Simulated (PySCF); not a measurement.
# The cost of calculations on C7H12P

C7H12P (SMILES C=C[P+]1(C)CC=CC1) has 20 atoms, and is taken here with a charge of +1 and with spin multiplicity 1. An NMR calculation at the PBE0/pcSseg-1 level (203 basis functions) needed 43 s in PySCF, on 1 thread of an Arm Neoverse V1. Every run below took under a minute.

Neighbour distances: C–P 1.79 to 1.83 Å, C–C 1.34 to 1.51 Å, C–H 1.09 to 1.10 Å. NMR calculations, run with PySCF 2.14.0 (with in-house routines). Settings: pcSseg-1 (203 functions); density fitting. Each one ran with 1 thread of an Arm Neoverse V1.
- PBE0 (continuum solvent, tetrahydrofuran): 43 s; mean C shielding 93.0 ppm, mean H shielding 26.89 ppm, HOMO–LUMO gap 6.25 eV
- mPW1PW91: 39 s; mean C shielding 92.3 ppm, mean H shielding 26.98 ppm, HOMO–LUMO gap 6.12 eV

No ratio is drawn from the two times, since the runs differ in settings.

Each time is the wall time of a single run on a shared host, where other jobs can slow it. The results hold for the settings shown, and need not be converged.
